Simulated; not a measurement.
# Timings for CH8GeOSi2: r²SCAN, CCSD(T) and more

CH8GeOSi2 (SMILES O=C[SiH2][GeH2][SiH3]) has 13 atoms, and is taken here as neutral and with spin multiplicity 1. A run at the CCSD(T)/def2-SVP level (136 basis functions) needed 11 s, on 2 threads of an Intel Xeon 6975P-C (Granite Rapids).

Neighbour distances include: Ge–Si 2.38 Å, Si–C 1.94 Å, C–O 1.21 Å, Ge–H 1.54 Å. Single points, run with an electronic-structure code. Each one ran with 2 threads of an Intel Xeon 6975P-C (Granite Rapids).

| Method | Basis | Energy (hartree) | Correlation energy (hartree) | Wall time | Notes |
| --- | --- | --- | --- | --- | --- |
| MP2 | def2-TZVPP (306 functions) | −2771.56499 | −0.90076 | 8.7 s | 21 frozen orbitals |
| CCSD(T) | def2-SVP (136 functions) | −2770.89001 | −0.83147 | 11 s | 21 frozen orbitals |

No ratio is drawn from the two times, since the runs differ in settings.

Another geometry was used too. Neighbour distances include: Ge–Si 2.34 to 2.35 Å, Si–C 1.92 Å, C–O 1.21 Å, Ge–H 1.51 to 1.52 Å. Single point, run with an electronic-structure code. Settings: def2-SVP (136 functions); no search from other starts. r²SCAN-D4 took 1.6 s on 2 threads of an Intel Xeon 6975P-C (Granite Rapids). Result: energy −2773.44305 hartree, HOMO–LUMO gap 3.41 eV.

The CCSD(T)/def2-SVP run was launched with `dft run input.yaml --threads 2 --pin off --max-ram 5220MiB --events-out events.jsonl --progress --plain --runs-dir runs`.

Times are wall-clock times, each measured once on a shared host, where other jobs can slow it. The times of the program are those of a development build of December 2026. Unless noted, its times include a search for a lower state from other starts. Results belong to these settings; their convergence is not shown here.
